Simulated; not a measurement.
How long does CCSD(T) take for SnSiNH2F?

SnSiNH2F (SMILES F[SiH2][N]=[Sn]) has 6 atoms, and is taken here as neutral and with spin multiplicity 1. A run at the CCSD(T)/def2-TZVP level (161 basis functions) finished in 54 s, on 2 threads of an AMD EPYC 7R43 (Zen 3). Every run below took under a minute.

Neighbour distances: Sn–N 1.87 Å, Si–F 1.63 Å, Si–N 1.70 Å, Si–H 1.49 Å. Single points, computed with an electronic-structure code. Settings: core potential. Each run used 2 threads of an AMD EPYC 7R43 (Zen 3).

Method   Basis                       Energy (hartree)  Correlation energy (hartree)  HOMO–LUMO gap (eV)  Dipole (D)  Wall time  Notes
PBE0     def2-TZVPD (194 functions)  −659.47353        –                             4.77                4.85        6.0 s      also forces
CCSD(T)  def2-TZVP (161 functions)   −658.40744        −0.91283                      –                   –           54 s       11 frozen orbitals

No ratio is drawn from the two times, since the runs differ in settings.

Another geometry was used too. Neighbour distances: Sn–N 1.84 Å, Si–F 1.61 Å, Si–N 1.72 Å, Si–H 1.46 Å. Single point, run with an electronic-structure code. Settings: def2-SVP (82 functions); no search from other starts; core potential. r²SCAN-D4 took 1.8 s on 2 threads of an AMD EPYC 7R43 (Zen 3). Result: energy −659.42000 hartree, HOMO–LUMO gap 3.65 eV.

The CCSD(T)/def2-TZVP run was launched with:
    dft run input.yaml --threads 2 --pin off --max-ram 4350MiB --events-out events.jsonl --progress --plain --runs-dir runs

Each time is the wall time of a single run on a shared host, where other jobs can slow it. The times of the program are those of a development build of December 2026. Unless noted, its times include a search for a lower state from other starts. Results belong to these settings; their convergence is not shown here.
